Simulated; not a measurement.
# Timings for C16H18CrF12N2O4: PBE, PBE0 and more

C16H18CrF12N2O4 has 53 atoms, and is taken here with a charge of −1 and with spin multiplicity 6, which need not be its ground state. A run at the PBE0-D4/def2-SVP level (597 basis functions) needed 13 s, on one NVIDIA H100 GPU and 2 threads of an AMD EPYC 7R13 (Zen 3). Every run below took under a minute.

Neighbour distances include: Cr–O 1.94 to 1.96 Å, Cr–N 2.15 to 2.17 Å, C–F 1.34 to 1.35 Å, C–O 1.28 to 1.30 Å. Single points, run with an electronic-structure code. Settings: def2-SVP (597 functions); unrestricted; no search from other starts; density fitting. Hardware for each run: one NVIDIA H100 GPU and 2 threads of an AMD EPYC 7R13 (Zen 3).
- BLYP-D4 (started from an earlier run): 7.0 s; energy −3271.65913 hartree
- PBE-D4 (started from an earlier run): 7.0 s; energy −3269.47296 hartree
- r²SCAN-D4 (started from an earlier run): 9.0 s; energy −3270.93175 hartree
- HF (started from an earlier run): 6.5 s; energy −3259.62254 hartree
- PBE0-D4: 13 s; energy −3269.52826 hartree
- r²SCANh-D4 (started from an earlier run): 11 s; energy −3270.79666 hartree

No ratio to PBE-D4 is drawn for r²SCAN-D4, PBE0-D4 or r²SCANh-D4, because of different settings or a start from an earlier run. The highest filled level lies above zero in at least one run, where the extra charge is then held only by the finite basis. ⟨S²⟩ of the unrestricted determinant reaches 9.15, against 8.75 for a pure spin state.

The PBE0-D4 run was launched with `dft run in.yaml --threads 2 --pin off --events-out ev --progress --plain --max-ram 22528MiB --backend cuda --devices 0, --max-vram 18GiB`.

Each time is the wall time of a single run on a shared host, where other jobs can slow it. Other jobs may have used the GPU too. The program was a development build of December 2026, and later builds may differ in speed. The results hold for the settings shown, and need not be converged.
